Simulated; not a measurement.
# The cost of calculations on Zn15AlS16

The system is a supercell of composition Zn15AlS16 with a charge of +1 per cell. A run at the HSE06 level (32 atoms, 1×1×1 shifted k mesh) needed 94 s, on 8 threads of an Arm Neoverse N1, building on an earlier run. Every run below took under five minutes.

Cell: 32 atoms, edges of 9.429 Å, angles of 109.5°, 20.16 Å³ per atom. Single points with forces, computed with an electronic-structure code. Settings: a 1×1×1 shifted k mesh; no spin polarisation. Each run used 8 threads of an Arm Neoverse N1.

| Method | Basis | Gap (eV) | Largest force (eV/Å) | Wall time | Notes |
| --- | --- | --- | --- | --- | --- |
| PBE | PAW (an earlier set), 550 eV | 3.73 | 0.024 | 12 s |  |
| r²SCAN | PAW (an earlier set), 500 eV | 4.27 | 0.037 | 14 s |  |
| HSE06 | PAW (an earlier set), 420 eV | – | 0.143 | 94 s | started from an earlier run; also populations and analysis of states |

No ratio to PBE is drawn for r²SCAN or HSE06, since the runs differ in settings. At one k point in this cell, the results of HSE06 may be off.

The HSE06 run was launched with `dft run input.yaml --threads 8 --pin off --max-ram 19783MiB --backend cpu --events-out ev --progress --plain --runs-dir out`.

Each time is the wall time of a single run on a host shared with other jobs, which makes it rough. The times of the program are those of a development build of December 2026. Gaps lie between the cell's highest filled and lowest empty level on the k mesh. The 1×1×1 mesh is coarse, and a denser one would cost more. The results hold for the settings shown, and need not be converged.
